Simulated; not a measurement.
How long does HSE06 take for CdZnTe2?

The system is a crystal of composition CdZnTe2. A run at the HSE06 level (8 atoms, 4×4×4 k mesh) took 2.2 min, on one NVIDIA H100 GPU and 2 threads of an AMD EPYC 7R13 (Zen 3). Every run below took under five minutes.

Cell: 8 atoms, space group I-42d, edges of 7.727 Å, angles of 131.4°, 131.4° and 71.1°, 31.72 Å³ per atom. Single points with forces, stress and bands on a path, run with an electronic-structure code. Settings: no spin polarisation.

Method  Basis        k mesh  Gap (eV)  Pressure (GPa)  Largest force (eV/Å)  Wall time  Hardware                                            Notes
PBE     PAW, 420 eV  6×6×6   0.89      1.2             0.022                 48 s       2 threads, AMD EPYC 7R13 (Zen 3)
r²SCAN  PAW, 500 eV  6×6×6   1.42      0.0             0.001                 44 s       2 threads, AMD EPYC 7R13 (Zen 3)
HSE06   PAW, 420 eV  4×4×4   1.81      0.4             0.080                 2.2 min    1 × NVIDIA H100 + 2 threads, AMD EPYC 7R13 (Zen 3)  also fields on a grid
PBE0    PAW, 420 eV  4×4×4   2.40      0.2             0.079                 2.2 min    1 × NVIDIA H100 + 2 threads, AMD EPYC 7R13 (Zen 3)  also fields on a grid

No ratio to PBE is drawn for r²SCAN, HSE06 or PBE0, since the runs differ in hardware or settings.

Starting cell: 8 atoms, space group I-42d, edges of 7.809 Å, angles of 131.5°, 131.5° and 71°, 32.68 Å³ per atom. Relaxation of cell and atoms, run with an electronic-structure code. Settings: plane waves to 500 eV with PAW; a 6×6×6 k mesh; no spin polarisation. r²SCAN took 2.5 min on 2 threads of an AMD EPYC 7R13 (Zen 3). Result: relaxed volume 31.72 Å³/atom, gap 1.42 eV.

The r²SCAN (relaxation) run was launched with:
    dft run input.yaml --threads 2 --pin off --max-ram 20275MiB --backend cpu --events-out ev --progress --plain --runs-dir out

Each time is the wall time of a single run on a host shared with other jobs, which makes it rough. Other jobs may have used the GPU too. The program was a development build of December 2026, and later builds may differ in speed. Gaps are read on the k mesh, which can miss the band edges. Results belong to these settings; their convergence is not shown here.
